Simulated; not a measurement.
# Timings for AlSiNHF2: HF and r²SCAN

AlSiNHF2 (SMILES [N]=[Si+][AlH-]([F])[F]) has 6 atoms, and is taken here as neutral and with spin multiplicity 2. A run at the r²SCAN-D4/def2-SVP level (83 basis functions) needed 5.1 s, on 2 threads of an Arm Neoverse V1. Every run below took under ten seconds.

Neighbour distances: Al–Si 2.48 Å, Al–F 1.65 Å, Si–N 1.57 Å, Al–H 1.54 Å. Single points, computed with an electronic-structure code. Settings: unrestricted. Each one ran with 2 threads of an Arm Neoverse V1.

| Method | Basis | Energy (hartree) | Wall time | Notes |
| --- | --- | --- | --- | --- |
| r²SCAN-D4 | def2-SVP (83 functions) | −786.42054 | 5.1 s | no search from other starts |
| HF | STO-3G (34 functions) | −774.96695 | 1.3 s |  |

No cost ratio is given, since the runs differ in settings. ⟨S²⟩ of the unrestricted determinant reaches 1.27, against 0.75 for a pure spin state.

The r²SCAN-D4/def2-SVP run was launched with `dft run input.yaml --threads 2 --pin off --max-ram 4350MiB --events-out events.jsonl --progress --plain --runs-dir runs`.

Each time is the wall time of a single run on a host shared with other jobs, which makes it rough. The times of the program are those of a development build of December 2026. Unless noted, its times include a search for a lower state from other starts. Results belong to these settings; their convergence is not shown here.
